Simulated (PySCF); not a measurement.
# Timings for C6H10F2O: ωB97X-D and PBE0

C6H10F2O (SMILES CCC(F)(CC)C(=O)F) has 19 atoms, and is taken here as neutral and with spin multiplicity 1. An NMR calculation at the PBE0/pcSseg-1 level (203 basis functions) needed 34 s in PySCF, on 1 thread of an Arm Neoverse V2.

Neighbour distances: C–F 1.33 to 1.38 Å, C–O 1.18 Å, C–C 1.52 to 1.53 Å, C–H 1.10 Å. NMR calculations, run with PySCF 2.14.0 (with in-house routines). Settings: pcSseg-1 (203 functions); density fitting. Each run used 1 thread of an Arm Neoverse V2.

| Method | Mean C shielding (ppm) | Mean H shielding (ppm) | HOMO–LUMO gap (eV) | Wall time | Notes |
| --- | --- | --- | --- | --- | --- |
| PBE0 | 123.6 | 29.86 | 8.28 | 34 s | continuum solvent, tetrahydrofuran |
| ωB97X-D | 123.9 | 30.06 | 12.09 | 42 s |  |

No cost ratio is given, since the runs differ in settings.

Each time is the wall time of a single run on a host shared with other jobs, which makes it rough. Results belong to these settings; their convergence is not shown here.
